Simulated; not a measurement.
# YHf7O15: results and run times by method

The system is a supercell of composition YHf7O15. A run at the HSE06 level (23 atoms, 1×1×1 shifted k mesh) needed 29 s, on one NVIDIA H100 GPU and 2 threads of an AMD EPYC 7R13 (Zen 3), building on an earlier run. Every run below took under a minute.

Cell: 23 atoms, edges of 7.192, 7.352 and 7.330 Å, angles of 58.7°, 60.8° and 60.5°, 11.91 Å³ per atom. Single points with forces, computed with an electronic-structure code. Settings: a 1×1×1 shifted k mesh; spin-polarised; total moment held. Each run used one NVIDIA H100 GPU and 2 threads of an AMD EPYC 7R13 (Zen 3).

| Method | Basis | Gap (eV) | Largest force (eV/Å) | Net moment (μB) | Wall time | Notes |
| --- | --- | --- | --- | --- | --- | --- |
| PBE | PAW (an earlier set), 550 eV | 1.18 | 0.023 | 1.00 | 3.0 s |  |
| r²SCAN | PAW (an earlier set), 500 eV | 1.52 | 0.149 | 1.00 | 7.5 s |  |
| HSE06 | PAW (an earlier set), 420 eV | 2.15 | 0.240 | 1.00 | 29 s | started from an earlier run; also populations, field gradients and analysis of states |

No ratio to PBE is drawn for r²SCAN or HSE06, since the runs differ in settings. At one k point in this cell, the results of HSE06 may be off.

Each time is the wall time of a single run on a shared host, where other jobs can slow it. Other jobs may have used the GPU too. The times of the program are those of a development build of December 2026. With spin, its times can include a search for a lower state. Gaps lie between the cell's highest filled and lowest empty level on the k mesh. The 1×1×1 mesh is coarse, and a denser one would cost more. The results hold for the settings shown, and need not be converged.
